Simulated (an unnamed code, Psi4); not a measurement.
# BiH2I: results and run times by method

BiH2I (SMILES [I][BiH2]) has 4 atoms, and is taken here as neutral and with spin multiplicity 3, which need not be its ground state. A run at the MP3/def2-TZVP level (112 basis functions) took 42 s in Psi4, on 1 thread of an Intel Xeon Platinum 8375C (Ice Lake).

Neighbour distances: Bi–I 2.76 Å, Bi–H 1.78 Å. Single points, run with Psi4 1.11. Settings: def2-TZVP (112 functions); unrestricted; core potential.

| Method | Energy (hartree) | Correlation energy (hartree) | Dipole (D) | Wall time | Hardware | Notes |
| --- | --- | --- | --- | --- | --- | --- |
| PBE | −513.45663 | – | 0.63 | 38 s | 1 thread, Intel Xeon Platinum 8259CL (Cascade Lake) |  |
| HF | −511.27734 | – | 1.93 | 17 s | 1 thread, Intel Xeon 6975P-C (Granite Rapids) | also forces |
| ωB97M-V | −513.33772 | – | 0.99 | 98 s | 1 thread, Intel Xeon 6975P-C (Granite Rapids) |  |
| ωB97X | −513.52034 | – | 1.08 | 36 s | 1 thread, Intel Xeon 6975P-C (Granite Rapids) |  |
| B2PLYP | −513.03253 | – | – | 24 s | 1 thread, Intel Xeon 6975P-C (Granite Rapids) | 8 frozen orbitals; density fitting for correlation |
| MP2 | −512.19539 | −0.91805 | – | 12 s | 1 thread, Intel Xeon 6975P-C (Granite Rapids) | 8 frozen orbitals |
| MP3 | −512.13139 | −0.85405 | – | 42 s | 1 thread, Intel Xeon Platinum 8375C (Ice Lake) | 8 frozen orbitals |

No ratio to PBE is drawn for the higher levels, since the runs differ in hardware and settings.

Another geometry was used too. Neighbour distances: Bi–I 2.84 Å, Bi–H 1.81 Å. Single points, run with the unnamed code. Settings: def2-TZVP (112 functions); unrestricted; no search from other starts; core potential. Hardware for each run: 4 threads of an Intel Xeon at 2.5 GHz.

| Method | Energy (hartree) | Notes |
| --- | --- | --- |
| PBE-D4 | −513.46927 | started from an earlier run |
| r²SCAN-D4 | −513.66685 | started from an earlier run |
| PBE0-D4 | −513.46482 |  |

No ratio to PBE-D4 is drawn for r²SCAN-D4 or PBE0-D4, because of different settings or a start from an earlier run.

The MP3 run was launched with `psi4 -i bih2i.dat -o bih2i.out -n 1`.

Each time is the wall time of a single run on a host shared with other jobs, which makes it rough. The results hold for the settings shown, and need not be converged.
